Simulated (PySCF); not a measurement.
# C6H8F3P at 2 levels of theory: results, times and hardware

C6H8F3P (SMILES C=P1(C(F)=C(F)F)CC1C) has 18 atoms, and is taken here as neutral and with spin multiplicity 1. An NMR calculation at the PBE0/pcSseg-1 level (217 basis functions) needed 72 s in PySCF, on 1 thread of an Arm Neoverse N1. Every run below took under five minutes.

Neighbour distances: C–P 1.67 to 1.84 Å, C–F 1.30 to 1.34 Å, C–C 1.34 to 1.52 Å, C–H 1.09 to 1.10 Å. NMR calculations, run with PySCF 2.14.0 (with in-house routines). Settings: pcSseg-1 (217 functions); density fitting. Each run used 1 thread of an Arm Neoverse N1.

| Method | Mean C shielding (ppm) | Mean H shielding (ppm) | HOMO–LUMO gap (eV) | Wall time | Notes |
| --- | --- | --- | --- | --- | --- |
| PBE0 | 125.0 | 29.88 | 5.40 | 72 s | continuum solvent, dichloromethane |
| ωB97X-D | 124.9 | 30.10 | 8.76 | 91 s |  |

No ratio is drawn from the two times, since the runs differ in settings.

Each time is the wall time of a single run on a host shared with other jobs, which makes it rough. The results hold for the settings shown, and need not be converged.
